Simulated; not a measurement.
# How long does r²SCAN take for AlSi2H2F?

AlSi2H2F has 6 atoms, and is taken here as neutral and with spin multiplicity 3, which need not be its ground state. A run at the r²SCAN-D4/def2-SVP level (78 basis functions) took 11 s, on 1 thread of an AMD EPYC (Zen 3). Every run below took under a minute.

Neighbour distances: Si–Si 2.21 Å, Al–Si 2.51 Å, Al–F 1.68 Å, Al–H 1.57 Å. Single points, run with an electronic-structure code. Settings: unrestricted. Each one ran with 1 thread of an AMD EPYC (Zen 3).
- r²SCAN-D4 (def2-SVP, 78 functions; no search from other starts): 11 s; energy −921.92516 hartree
- HF (STO-3G, 34 functions): 6.9 s; energy −909.27950 hartree

No ratio is drawn from the two times, since the runs differ in settings.

The r²SCAN-D4/def2-SVP run was launched with `dft run input.yaml --threads 1 --pin off --max-ram 2610MiB --events-out events.jsonl --progress --plain --runs-dir runs`.

Times are wall-clock times, each measured once on a host shared with other jobs, which makes it rough. The times of the program are those of a development build of December 2026. Unless noted, its times include a search for a lower state from other starts. Results belong to these settings; their convergence is not shown here.
